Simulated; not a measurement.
# ScN: results and run times by method

ScN has 2 atoms, and is taken here as neutral and with spin multiplicity 3, which need not be its ground state. A run at the CCSD(T)/def2-QZVPP level (150 basis functions) needed 31 s, on one NVIDIA H100 GPU and 2 threads of an AMD EPYC 7R13 (Zen 3). Every run below took under a minute.

Neighbour distances: Sc–N 1.64 Å. Single points, computed with an electronic-structure code. Settings: def2-QZVPP (150 functions); unrestricted.

| Method | Energy (hartree) | Correlation energy (hartree) | Wall time | Hardware | Notes |
| --- | --- | --- | --- | --- | --- |
| BLYP | −815.38794 | – | 7.5 s | 1 × NVIDIA H100 + 2 threads, AMD EPYC 7R13 (Zen 3) |  |
| PBE | −815.09292 | – | 7.5 s | 1 × NVIDIA H100 + 2 threads, AMD EPYC 7R13 (Zen 3) |  |
| B97M-V | −815.16166 | – | 7.0 s | 1 × NVIDIA H100 + 2 threads, AMD EPYC 7R13 (Zen 3) |  |
| r²SCAN | −815.30741 | – | 6.5 s | 1 × NVIDIA H100 + 2 threads, AMD EPYC 7R13 (Zen 3) |  |
| HF | −814.14098 | – | 13 s | 1 thread, AMD EPYC 7R13 (Zen 3) |  |
| B3LYP | −815.38532 | – | 4.2 s | 1 × NVIDIA H100 + 2 threads, AMD EPYC 7R13 (Zen 3) |  |
| PBE0 | −815.11316 | – | 3.0 s | 1 × NVIDIA H100 + 2 threads, AMD EPYC 7R13 (Zen 3) |  |
| ωB97M-V | −815.29723 | – | 7.5 s | 1 × NVIDIA H100 + 2 threads, AMD EPYC 7R13 (Zen 3) |  |
| B2PLYP | −815.09998 | – | 4.7 s | 1 × NVIDIA H100 + 2 threads, AMD EPYC 7R13 (Zen 3) | 10 frozen orbitals |
| CCSD(T) | −814.41162 | −0.27064 | 31 s | 1 × NVIDIA H100 + 2 threads, AMD EPYC 7R13 (Zen 3) | 10 frozen orbitals |

No ratio to PBE is drawn for the higher levels, because of searches for a lower state.

The CCSD(T) run was launched with `dft run in.yaml --threads 2 --pin off --events-out ev --progress --plain --max-ram 24576MiB --backend cuda --devices 0, --max-vram 18GiB`.

Each time is the wall time of a single run on a host shared with other jobs, which makes it rough. Other jobs may have used the GPU too. The times of the program are those of a development build of December 2026. Unless noted, its times include a search for a lower state from other starts. Results belong to these settings; their convergence is not shown here.
